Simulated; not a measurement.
# The cost of calculations on C2H3FOSi

C2H3FOSi (SMILES C#CO[SiH2]F) has 8 atoms, and is taken here as neutral and with spin multiplicity 1. A run at the CCSD(T)/def2-TZVPP level (208 basis functions) finished in 3.1 min, on 2 threads of an Intel Xeon at 2.5 GHz. Every run below took under five minutes.

Neighbour distances include: Si–F 1.58 Å, Si–O 1.67 Å, C–O 1.29 Å, C–C 1.20 Å. Single points, run with an electronic-structure code. Each run used 2 threads of an Intel Xeon at 2.5 GHz.

| Method | Basis | Energy (hartree) | Correlation energy (hartree) | HOMO–LUMO gap (eV) | Dipole (D) | Wall time | Notes |
| --- | --- | --- | --- | --- | --- | --- | --- |
| BLYP-D4 | def2-TZVPP (208 functions) | −542.67284 | – | 5.23 | – | 10 s |  |
| revPBE-D4 | def2-TZVPP (208 functions) | −542.57552 | – | 5.32 | – | 10 s |  |
| B97M-V | def2-TZVPP (208 functions) | −542.57289 | – | 5.72 | – | 23 s |  |
| r²SCAN-D4 | def2-TZVPP (208 functions) | −542.55548 | – | 5.93 | 1.51 | 18 s | also forces |
| HSE06-D4 | def2-TZVPP (208 functions) | −542.29463 | – | 6.67 | – | 15 s |  |
| LC-ωPBE | def2-TZVPP (208 functions) | −542.45186 | – | 12.46 | – | 15 s |  |
| PBE0-D4 | def2-TZVPP (208 functions) | −542.31313 | – | 7.45 | – | 11 s |  |
| PBE-QIDH | def2-TZVPP (208 functions) | −542.19177 | – | – | – | 23 s | 9 frozen orbitals |
| MP2 | def2-QZVPP (388 functions) | −541.85293 | −0.96814 | – | – | 58 s | 9 frozen orbitals |
| RPA@PBE | def2-TZVPP (208 functions) | −542.20991 | −1.40699 | – | – | 9.5 s | 9 frozen orbitals |
| CCSD(T) | def2-TZVPP (208 functions) | −541.81532 | −0.95185 | – | – | 3.1 min | 9 frozen orbitals |

With matching settings and hardware, PBE-QIDH/def2-TZVPP took about as long as B97M-V/def2-TZVPP, RPA@PBE/def2-TZVPP about 0.41 times as long and CCSD(T)/def2-TZVPP about 8.1 times as long. A ratio under one can come from fewer iterations or a quieter host. No ratio to B97M-V/def2-TZVPP is drawn for HSE06-D4/def2-TZVPP, LC-ωPBE/def2-TZVPP or MP2/def2-QZVPP, because of different settings or possibly different loads on the hosts.

The CCSD(T)/def2-TZVPP run was launched with `dft run in.yaml --threads 2 --pin off --events-out ev --progress --plain --max-ram 4352MiB`.

Times are wall-clock times, each measured once on a shared host, where other jobs can slow it. The program was a development build of December 2026, and later builds may differ in speed. Unless noted, its times include a search for a lower state from other starts. Results belong to these settings; their convergence is not shown here.
